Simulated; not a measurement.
# CH3GaMg at 6 levels of theory: results, times and hardware

CH3GaMg has 6 atoms, and is taken here as neutral and with spin multiplicity 1. A run at the CCSD(T)/def2-TZVPP level (153 basis functions) finished in 30 s, on 2 threads of an Arm Neoverse V2.

Neighbour distances: Ga–C 1.99 Å, Mg–C 2.08 Å, Mg–H 1.71 Å, C–H 1.10 Å. Single points, computed with an electronic-structure code. Settings: def2-TZVPP (153 functions). Each run used 2 threads of an Arm Neoverse V2.
- PBE-D4: 1.5 s; energy −2164.34855 hartree
- r²SCAN-D4: 3.1 s; energy −2164.75046 hartree
- B3LYP-D4: 2.0 s; energy −2164.90520 hartree
- PBE0-D4: 2.0 s; energy −2164.40872 hartree, HOMO–LUMO gap 4.21 eV
- ωB97M-V: 7.5 s; energy −2164.67766 hartree
- CCSD(T) (11 frozen orbitals): 30 s; energy −2163.07695 hartree, correlation energy −0.63205 hartree

With matching settings and hardware, r²SCAN-D4 took about 2.1 times as long as PBE-D4, ωB97M-V about 5.0 times and CCSD(T) about 20 times.

The CCSD(T) run was launched with `dft run in.yaml --threads 2 --pin off --events-out ev --progress --plain --max-ram 4352MiB`.

Times are wall-clock times, each measured once on a host shared with other jobs, which makes it rough. The program was a development build of December 2026, and later builds may differ in speed. Unless noted, its times include a search for a lower state from other starts. The results hold for the settings shown, and need not be converged.
